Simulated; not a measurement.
# Timings for C6H5O2P: r²SCAN, CCSD(T) and more

C6H5O2P (SMILES O=Cc1ccc(O)cp1) has 14 atoms, and is taken here as neutral and with spin multiplicity 1. A run at the CCSD(T)/def2-SVP level (155 basis functions) took 2.3 min, on 2 threads of an Intel Xeon at 2.5 GHz (Skylake/Cascade Lake). Every run below took under five minutes.

Neighbour distances include: C–P 1.73 to 1.74 Å, C–O 1.21 to 1.34 Å, C–C 1.38 to 1.48 Å, O–H 0.96 Å. Single points, run with an electronic-structure code. Hardware for each run: 2 threads of an Intel Xeon at 2.5 GHz (Skylake/Cascade Lake).

| Method | Basis | Energy (hartree) | Correlation energy (hartree) | Wall time | Notes |
| --- | --- | --- | --- | --- | --- |
| MP2 | def2-TZVPP (360 functions) | −722.26338 | −1.54303 | 57 s | 13 frozen orbitals |
| CCSD(T) | def2-SVP (155 functions) | −721.50999 | −1.34450 | 2.3 min | 13 frozen orbitals |

No cost ratio is given, since the runs differ in settings.

Another geometry was used too. Neighbour distances include: C–P 1.73 to 1.76 Å, C–O 1.21 to 1.35 Å, C–C 1.38 to 1.45 Å, O–H 0.97 Å. Single point, run with an electronic-structure code. Settings: def2-SVP (155 functions); no search from other starts. r²SCAN-D4 took 6.9 s on 2 threads of an Intel Xeon at 2.5 GHz (Skylake/Cascade Lake). Result: energy −722.81114 hartree, HOMO–LUMO gap 3.01 eV.

The CCSD(T)/def2-SVP run was launched with `dft run input.yaml --threads 2 --pin off --max-ram 5220MiB --events-out events.jsonl --progress --plain --runs-dir runs`.

Each time is the wall time of a single run on a host shared with other jobs, which makes it rough. The times of the program are those of a development build of December 2026. Unless noted, its times include a search for a lower state from other starts. The results hold for the settings shown, and need not be converged.
